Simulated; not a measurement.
# C3H5BF2S: results and run times by method

C3H5BF2S (SMILES FB(F)C1CSC1) has 12 atoms, and is taken here as neutral and with spin multiplicity 1. A run at the r²SCAN-D4/def2-SVP level (127 basis functions) needed 2.2 s, on 2 threads of an Intel Xeon at 2.7 GHz.

Neighbour distances include: C–S 1.83 Å, B–F 1.32 Å, C–C 1.54 Å, B–C 1.58 Å. Single points, computed with an electronic-structure code. Each run used 2 threads of an Intel Xeon at 2.7 GHz.
- r²SCAN-D4 (def2-SVP, 127 functions; no search from other starts): 2.2 s; energy −739.57585 hartree
- HF (STO-3G, 44 functions): 0.41 s; energy −728.88253 hartree

No cost ratio is given, since the runs differ in settings.

The r²SCAN-D4/def2-SVP run was launched with `dft run input.yaml --threads 2 --pin off --max-ram 4350MiB --events-out events.jsonl --progress --plain --runs-dir runs`.

Each time is the wall time of a single run on a host shared with other jobs, which makes it rough. The times of the program are those of a development build of December 2026. Unless noted, its times include a search for a lower state from other starts. The results hold for the settings shown, and need not be converged.
